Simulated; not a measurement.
What PBE and CCSD(T) cost for GeH2OBr

GeH2OBr has 5 atoms, and is taken here with a charge of +1 and with spin multiplicity 1. A run at the CCSD(T)/def2-TZVPP level (155 basis functions) finished in 58 s, on 2 threads of an Arm Neoverse V2. Every run below took under a minute.

Neighbour distances: Ge–Br 2.20 Å, O–H 0.96 Å. No bond of normal length joins H2O and GeBr, which come within 2.89 Å. Single points, computed with an electronic-structure code. Settings: def2-TZVPP (155 functions). Each one ran with 2 threads of an Arm Neoverse V2.

Method     Energy (hartree)  Correlation energy (hartree)  HOMO–LUMO gap (eV)  Wall time  Notes
PBE-D4     −4726.59920       –                             –                   1.6 s
r²SCAN-D4  −4727.30420       –                             –                   3.5 s
B3LYP-D4   −4727.45596       –                             –                   2.7 s
PBE0-D4    −4726.73221       –                             3.67                2.5 s
ωB97M-V    −4727.09015       –                             –                   8.5 s
CCSD(T)    −4724.39347       −0.77226                      –                   58 s       19 frozen orbitals

At the same numerical settings on the same kind of machine, r²SCAN-D4 took about 2.1 times as long as PBE-D4, ωB97M-V about 5.2 times and CCSD(T) about 35 times.

The CCSD(T) run was launched with:
    dft run in.yaml --threads 2 --pin off --events-out ev --progress --plain --max-ram 4352MiB

Times are wall-clock times, each measured once on a host shared with other jobs, which makes it rough. The program was a development build of December 2026, and later builds may differ in speed. Unless noted, its times include a search for a lower state from other starts. The results hold for the settings shown, and need not be converged.
